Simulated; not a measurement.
# Timings for CHClFSn: r²SCAN, CCSD(T) and more

CHClFSn (SMILES F[CH]=[Sn][Cl]) has 5 atoms, and is taken here as neutral and with spin multiplicity 2. A run at the CCSD(T)/def2-SVP level (77 basis functions) took 13 s, on 1 thread of an Intel Xeon 6975P-C (Granite Rapids). Every run below took under a minute.

Neighbour distances: Sn–Cl 2.42 Å, Sn–C 2.19 Å, C–F 1.33 Å, C–H 1.10 Å. Single points, run with an electronic-structure code. Settings: unrestricted; core potential. Each one ran with 1 thread of an Intel Xeon 6975P-C (Granite Rapids).

| Method | Basis | Energy (hartree) | Correlation energy (hartree) | Dipole (D) | Wall time | Notes |
| --- | --- | --- | --- | --- | --- | --- |
| PBE0 | def2-TZVPD (188 functions) | −812.82495 | – | 2.24 | 8.1 s | also forces |
| MP2 | def2-TZVPP (168 functions) | −811.68295 | −0.87362 | – | 9.0 s | 11 frozen orbitals |
| CCSD(T) | def2-SVP (77 functions) | −811.03206 | −0.56255 | – | 13 s | 11 frozen orbitals |

No ratio to PBE0/def2-TZVPD is drawn for MP2/def2-TZVPP or CCSD(T)/def2-SVP, since the runs differ in settings.

Another geometry was used too. Neighbour distances: Sn–Cl 2.35 Å, Sn–C 2.24 Å, C–F 1.34 Å, C–H 1.09 Å. Single point, run with an electronic-structure code. Settings: def2-SVP (77 functions); unrestricted; no search from other starts; core potential. r²SCAN-D4 took 2.0 s on 1 thread of an Intel Xeon 6975P-C (Granite Rapids). Result: energy −812.76001 hartree.

The CCSD(T)/def2-SVP run was launched with `dft run input.yaml --threads 1 --pin off --max-ram 2610MiB --events-out events.jsonl --progress --plain --runs-dir runs`.

Times are wall-clock times, each measured once on a host shared with other jobs, which makes it rough. The program was a development build of December 2026, and later builds may differ in speed. Unless noted, its times include a search for a lower state from other starts. Results belong to these settings; their convergence is not shown here.
